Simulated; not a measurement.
# How long does CCSD(T) take for C4H5ClS?

C4H5ClS (SMILES SC=CC=CCl) has 11 atoms, and is taken here as neutral and with spin multiplicity 1. A run at the CCSD(T)/def2-SVP level (117 basis functions) took 21 s, on 2 threads of an Intel Xeon Platinum 8259CL (Cascade Lake).

Neighbour distances include: C–Cl 1.74 Å, C–S 1.76 Å, C–C 1.36 to 1.44 Å, S–H 1.36 Å. Single points, computed with an electronic-structure code. Hardware for each run: 2 threads of an Intel Xeon Platinum 8259CL (Cascade Lake).

| Method | Basis | Energy (hartree) | Correlation energy (hartree) | Wall time | Notes |
| --- | --- | --- | --- | --- | --- |
| MP2 | def2-TZVPP (278 functions) | −1012.45456 | −1.00796 | 17 s | 14 frozen orbitals |
| CCSD(T) | def2-SVP (117 functions) | −1011.86563 | −0.88791 | 21 s | 14 frozen orbitals |

No cost ratio is given, since the runs differ in settings.

Another geometry was used too. Neighbour distances include: C–Cl 1.72 Å, C–S 1.74 Å, C–C 1.33 to 1.44 Å, S–H 1.33 Å. Single point, computed with an electronic-structure code. Settings: def2-SVP (117 functions); no search from other starts. r²SCAN-D4 took 3.0 s on 2 threads of an Intel Xeon Platinum 8259CL (Cascade Lake). Result: energy −1013.25119 hartree, HOMO–LUMO gap 3.46 eV.

The CCSD(T)/def2-SVP run was launched with `dft run input.yaml --threads 2 --pin off --max-ram 5220MiB --events-out events.jsonl --progress --plain --runs-dir runs`.

Times are wall-clock times, each measured once on a host shared with other jobs, which makes it rough. The program was a development build of December 2026, and later builds may differ in speed. Unless noted, its times include a search for a lower state from other starts. Results belong to these settings; their convergence is not shown here.
